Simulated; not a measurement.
# Timings for LaSc3N4: PBE and r²SCAN

The system is a crystal of composition LaSc3N4. A run at the r²SCAN level (8 atoms, 6×6×6 k mesh) finished in 7.9 s, on 2 threads of an Arm Neoverse V2.

Cell: 8 atoms, space group Pm-3m, edges of 4.761 Å, angles of 90°, 13.49 Å³ per atom. Single points with forces, stress and bands on a path, computed with an electronic-structure code. Settings: a 6×6×6 k mesh; no spin polarisation. Each one ran with 2 threads of an Arm Neoverse V2.
- PBE (plane waves to 420 eV with PAW): 3.0 s; no gap, pressure 1.0 GPa
- r²SCAN (plane waves to 500 eV with PAW): 7.9 s; no gap, pressure 0.0 GPa

No cost ratio is given, since the runs differ in settings.

The r²SCAN run was launched with `dft run input.yaml --threads 2 --pin off --max-ram 3686MiB --backend cpu --events-out ev --progress --plain --runs-dir out`.

Each time is the wall time of a single run on a host shared with other jobs, which makes it rough. The program was a development build of December 2026, and later builds may differ in speed. The results hold for the settings shown, and need not be converged.
